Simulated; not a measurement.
# GaNH2TeS at 3 levels of theory: results, times and hardware

GaNH2TeS has 6 atoms, and is taken here as neutral and with spin multiplicity 1. A run at the CCSD(T)/def2-SVP level (100 basis functions) needed 42 s, on 1 thread of an AMD EPYC (Zen 3). Every run below took under a minute.

Neighbour distances include: Ga–Te 2.70 Å, Te–S 2.48 Å, Ga–S 2.73 Å, N–S 1.69 Å. Single points, computed with an electronic-structure code. Settings: core potential. Hardware for each run: 1 thread of an AMD EPYC (Zen 3).
- MP2 (def2-TZVPP, 199 functions; 19 frozen orbitals): 33 s; energy −2644.52625 hartree, correlation energy −1.05759 hartree
- CCSD(T) (def2-SVP, 100 functions; 19 frozen orbitals): 42 s; energy −2643.65783 hartree, correlation energy −0.66145 hartree

No cost ratio is given, since the runs differ in settings.

Another geometry was used too. Neighbour distances include: Ga–Te 2.83 Å, Te–S 2.41 Å, Ga–S 2.59 Å, N–S 1.78 Å. Single point, computed with an electronic-structure code. Settings: def2-SVP (100 functions); no search from other starts; core potential. r²SCAN-D4 took 8.1 s on 1 thread of an AMD EPYC (Zen 3). Result: energy −2646.68280 hartree.

The CCSD(T)/def2-SVP run was launched with `dft run input.yaml --threads 1 --pin off --max-ram 2610MiB --events-out events.jsonl --progress --plain --runs-dir runs`.

Each time is the wall time of a single run on a shared host, where other jobs can slow it. The times of the program are those of a development build of December 2026. Unless noted, its times include a search for a lower state from other starts. The results hold for the settings shown, and need not be converged.
